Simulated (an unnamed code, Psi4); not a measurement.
How long does CCSD take for C3H6?

C3H6 has 9 atoms, and is taken here with a charge of +2 and with spin multiplicity 1. A run at the CCSD/6-311+G** level (102 basis functions) took 46 s in Psi4, on 1 thread of an Intel Xeon Platinum 8259CL (Cascade Lake).

Neighbour distances: C–C 1.35 to 1.45 Å, C–H 1.08 to 1.10 Å. Single points, computed with Psi4 1.11. Settings: 6-311+G** (102 functions).

Method  Energy (hartree)  Correlation energy (hartree)  HOMO–LUMO gap (eV)  Wall time  Hardware                                             Notes
HF      −116.17162        –                             11.42               5.1 s      1 thread, Intel Xeon 6975P-C (Granite Rapids)        also forces
MP2     −116.54112        −0.36950                      –                   5.7 s      1 thread, Intel Xeon 6975P-C (Granite Rapids)        3 frozen orbitals
CCSD    −116.58908        −0.41746                      –                   46 s       1 thread, Intel Xeon Platinum 8259CL (Cascade Lake)  3 frozen orbitals

No ratio to HF is drawn for MP2 or CCSD, since the runs differ in hardware or settings. MP2 gives 89 % of the correlation energy of CCSD.

Another geometry was used too. Neighbour distances: C–C 1.41 to 1.45 Å, C–H 1.09 to 1.11 Å. Single point, computed with the unnamed code. Settings: def2-TZVPD (165 functions). PBE0 result: energy −116.79496 hartree.

The CCSD/6-311+G** run was launched with:
    psi4 --qcschema c3h6.json -n 1 --memory 1600MB

Each time is the wall time of a single run on a shared host, where other jobs can slow it. The results hold for the settings shown, and need not be converged.
